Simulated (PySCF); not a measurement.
# C4H7N at 5 levels of theory: results, times and hardware

C4H7N (SMILES [C-]#[N+]CCC) has 12 atoms, and is taken here as neutral and with spin multiplicity 1. An NMR calculation at the B3LYP/pcSseg-2 level (278 basis functions) needed 50 s in PySCF, on 1 thread of an Arm Neoverse N1. Every run below took under five minutes.

Neighbour distances: C–N 1.17 to 1.42 Å, C–C 1.52 to 1.53 Å, C–H 1.10 Å. NMR calculations, run with PySCF 2.14.0 (with in-house routines). Settings: pcSseg-2 (278 functions); density fitting. Each run used 1 thread of an Arm Neoverse N1.
- B97-D: 64 s; mean C shielding 114.7 ppm, mean H shielding 29.48 ppm, HOMO–LUMO gap 6.53 eV
- PBE: 64 s; mean C shielding 113.8 ppm, mean H shielding 29.28 ppm, HOMO–LUMO gap 6.36 eV
- B3LYP: 50 s; mean C shielding 112.4 ppm, mean H shielding 29.51 ppm, HOMO–LUMO gap 8.32 eV
- PBE0: 50 s; mean C shielding 117.5 ppm, mean H shielding 29.40 ppm, HOMO–LUMO gap 8.86 eV
- mPW1PW91: 49 s; mean C shielding 116.7 ppm, mean H shielding 29.45 ppm, HOMO–LUMO gap 8.87 eV

At the same numerical settings on the same kind of machine, PBE0 took about 0.77 times as long as PBE. A ratio under one can come from fewer iterations or a quieter host.

Times are wall-clock times, each measured once on a shared host, where other jobs can slow it. The results hold for the settings shown, and need not be converged.
